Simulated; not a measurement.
# What PBEsol and HSE06 cost for NaZn31Se32

The system is a supercell of composition NaZn31Se32. A run at the HSE06 level (64 atoms, 1×1×1 shifted k mesh) finished in 6.1 min, on one NVIDIA GB300 GPU and 8 threads of an Arm Neoverse V2. Every run below took under ten minutes.

Cell: 64 atoms, edges of 11.267 Å, angles of 90°, 22.35 Å³ per atom. Single point with forces, populations and analysis of states, run with an electronic-structure code. Settings: plane waves to 420 eV with PAW; a 1×1×1 shifted k mesh; spin-polarised; symmetry off. HSE06 took 6.1 min on one NVIDIA GB300 GPU and 8 threads of an Arm Neoverse V2. Result: largest force 0.117 eV/Å.

At one k point in this cell, the results of HSE06 may be off.

Starting cell: 64 atoms, edges of 11.267 Å, angles of 90°, 22.35 Å³ per atom. Its atoms' positions may differ from those above. Relaxation of the atoms, run with an electronic-structure code. Further output: populations. Settings: plane waves to 420 eV with PAW; a 1×1×1 shifted k mesh; spin-polarised; symmetry off. PBEsol took 18 s on one NVIDIA GB300 GPU and 8 threads of an Arm Neoverse V2. Result: no gap, net moment 0.90 μB.

The HSE06 run was launched with `dft run in.yaml --threads 8 --pin off --max-ram 118750MiB --runs-dir r --events-out ev --progress --plain --backend cuda --devices 0,`.

Times are wall-clock times, each measured once on a host shared with other jobs, which makes it rough. Other jobs may have used the GPU too. The times of the program are those of a development build of December 2026. With spin, its times can include a search for a lower state. The 1×1×1 mesh is coarse, and a denser one would cost more. The results hold for the settings shown, and need not be converged.
